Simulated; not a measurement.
# What r²SCAN and CCSD(T) cost for C8H10

C8H10 (SMILES C=CC1=CCC=C1C) has 18 atoms, and is taken here as neutral and with spin multiplicity 1. A run at the CCSD(T)/def2-SVP level (162 basis functions) needed 2.3 min, on 2 threads of an Arm Neoverse V1. Every run below took under five minutes.

Neighbour distances: C–C 1.34 to 1.50 Å, C–H 1.09 to 1.11 Å. Single points, run with an electronic-structure code. Each run used 2 threads of an Arm Neoverse V1.

| Method | Basis | Energy (hartree) | Correlation energy (hartree) | Wall time | Notes |
| --- | --- | --- | --- | --- | --- |
| MP2 | def2-TZVPP (388 functions) | −310.12329 | −1.29827 | 38 s | 8 frozen orbitals |
| CCSD(T) | def2-SVP (162 functions) | −309.67914 | −1.18872 | 2.3 min | 8 frozen orbitals |

No cost ratio is given, since the runs differ in settings.

Another geometry was used too. Neighbour distances: C–C 1.33 to 1.49 Å, C–H 1.07 to 1.09 Å. Single point, run with an electronic-structure code. Settings: def2-SVP (162 functions); no search from other starts. r²SCAN-D4 took 5.4 s on 2 threads of an Arm Neoverse V1. Result: energy −310.40294 hartree, HOMO–LUMO gap 3.63 eV.

The CCSD(T)/def2-SVP run was launched with `dft run input.yaml --threads 2 --pin off --max-ram 5220MiB --events-out events.jsonl --progress --plain --runs-dir runs`.

Each time is the wall time of a single run on a shared host, where other jobs can slow it. The times of the program are those of a development build of December 2026. Unless noted, its times include a search for a lower state from other starts. Results belong to these settings; their convergence is not shown here.
